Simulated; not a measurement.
# Timings for CHAlNSe: HF and r²SCAN

CHAlNSe (SMILES N#[C][Al+][SeH]) has 5 atoms, and is taken here with a charge of +1 and with spin multiplicity 1. A run at the r²SCAN-D4/def2-SVP level (83 basis functions) finished in 1.0 s, on 1 thread of an Intel Xeon 6975P-C (Granite Rapids). Every run below took under ten seconds.

Neighbour distances: Al–Se 2.25 Å, Al–C 1.96 Å, C–N 1.15 Å, Se–H 1.47 Å. Single points, computed with an electronic-structure code. Hardware for each run: 1 thread of an Intel Xeon 6975P-C (Granite Rapids).

| Method | Basis | Energy (hartree) | HOMO–LUMO gap (eV) | Wall time | Notes |
| --- | --- | --- | --- | --- | --- |
| r²SCAN-D4 | def2-SVP (83 functions) | −2736.62378 | 3.88 | 1.0 s | no search from other starts |
| HF | STO-3G (38 functions) | −2704.13813 | – | 0.16 s |  |

No ratio is drawn from the two times, since the runs differ in settings.

The r²SCAN-D4/def2-SVP run was launched with `dft run input.yaml --threads 1 --pin off --max-ram 2610MiB --events-out events.jsonl --progress --plain --runs-dir runs`.

Times are wall-clock times, each measured once on a host shared with other jobs, which makes it rough. The times of the program are those of a development build of December 2026. Unless noted, its times include a search for a lower state from other starts. Results belong to these settings; their convergence is not shown here.
